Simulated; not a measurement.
SrNi2Sb2: results and run times by method

The system is a crystal of composition SrNi2Sb2. A relaxation of cell and atoms at the r²SCAN level (5 atoms, 12×12×12 k mesh) finished in 4.5 min, on 1 thread of an Arm Neoverse V2.

Starting cell: 5 atoms, space group I4/mmm, edges of 6.261 Å, angles of 138.6°, 138.6° and 60°, 21.24 Å³ per atom. Relaxations of cell and atoms, run with an electronic-structure code. Settings: a 12×12×12 k mesh; no spin polarisation. Each run used 1 thread of an Arm Neoverse V2.

Method  Basis        Relaxed volume (Å³/atom)  Gap (eV)  Wall time
PBE     PAW, 420 eV  21.76                     none      3.7 min
r²SCAN  PAW, 500 eV  21.28                     none      4.5 min

No cost ratio is given, since the runs differ in settings.

The r²SCAN run was launched with:
    dft run input.yaml --threads 1 --pin off --max-ram 2560MiB --backend cpu --events-out ev --progress --plain --runs-dir out

Times are wall-clock times, each measured once on a host shared with other jobs, which makes it rough. The times of the program are those of a development build of December 2026. Results belong to these settings; their convergence is not shown here.
